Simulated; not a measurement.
# AcSi2 at 3 levels of theory: results, times and hardware

The system is a crystal of composition AcSi2. A run at the r²SCAN level (3 atoms, 10×10×8 k mesh) finished in 7.0 s, on 2 threads of an Intel Xeon 6975P-C (Granite Rapids). Every run below took under ten seconds.

Cell: 3 atoms, space group P6/mmm, edges of 4.219, 4.219 and 4.611 Å, angles of 90°, 90° and 120°, 23.70 Å³ per atom. Single points with forces, stress and populations, computed with an electronic-structure code. Settings: plane waves to 600 eV with PAW; a 10×10×8 k mesh; no spin polarisation. Hardware for each run: 2 threads of an Intel Xeon 6975P-C (Granite Rapids).

| Method | Gap (eV) | Pressure (GPa) | Wall time | Notes |
| --- | --- | --- | --- | --- |
| LDA | none | −3.8 | 3.4 s |  |
| PBEsol | none | −2.5 | 3.7 s |  |
| r²SCAN | none | 0.1 | 7.0 s | also fields on a grid |

No ratio to LDA is drawn for r²SCAN, since the runs differ in settings.

The r²SCAN run was launched with `dft run input.yaml --threads 2 --pin off --max-ram 3072MiB --backend cpu --events-out ev --progress --plain --runs-dir out`.

Each time is the wall time of a single run on a shared host, where other jobs can slow it. The program was a development build of December 2026, and later builds may differ in speed. The results hold for the settings shown, and need not be converged.
